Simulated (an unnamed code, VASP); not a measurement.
# How long does r²SCAN take for HfTiO3?

The system is a crystal of composition HfTiO3. A run at the r²SCAN level (5 atoms, 9×9×9 k mesh) needed 7.7 min in VASP, with 1 MPI rank on an AMD EPYC 7R13 (Zen 3).

Starting cell: 5 atoms, space group P4mm, edges of 4.001, 4.001 and 4.425 Å, angles of 90°, 14.16 Å³ per atom. Relaxation of cell and atoms, computed with the unnamed code. Further output: populations. Settings: plane waves to 420 eV with PAW; a 6×6×4 k mesh; spin-polarised; PBEsol. Result: relaxed volume 12.57 Å³/atom, no gap, net moment 0.04 μB.

Another cell: 5 atoms, space group P4mm, edges of 3.663, 3.663 and 3.680 Å, angles of 90°, 9.88 Å³ per atom. Single point with forces, stress and fields on a grid, computed with VASP 6.6.1. Settings: plane waves to 520 eV with PAW (Hf_pv, O, Ti_sv); a 9×9×9 k mesh; no spin polarisation. r²SCAN took 7.7 min with 1 MPI rank on an AMD EPYC 7R13 (Zen 3). Result: no gap, pressure 33.4 GPa, largest force 3.751 eV/Å.

The forces show that the atoms are well away from equilibrium. The time of r²SCAN includes a first step with PBE, which took 84 s. A busy host probably lengthened the run of r²SCAN.

Each step of the r²SCAN run was launched with `mpirun -np 1 vasp_std > vasp.out`.

Each time is the wall time of a single run on a shared host, where other jobs can slow it. The unnamed code was a development build of December 2026. Some runs may not have reached the lowest state. Results belong to these settings; their convergence is not shown here.
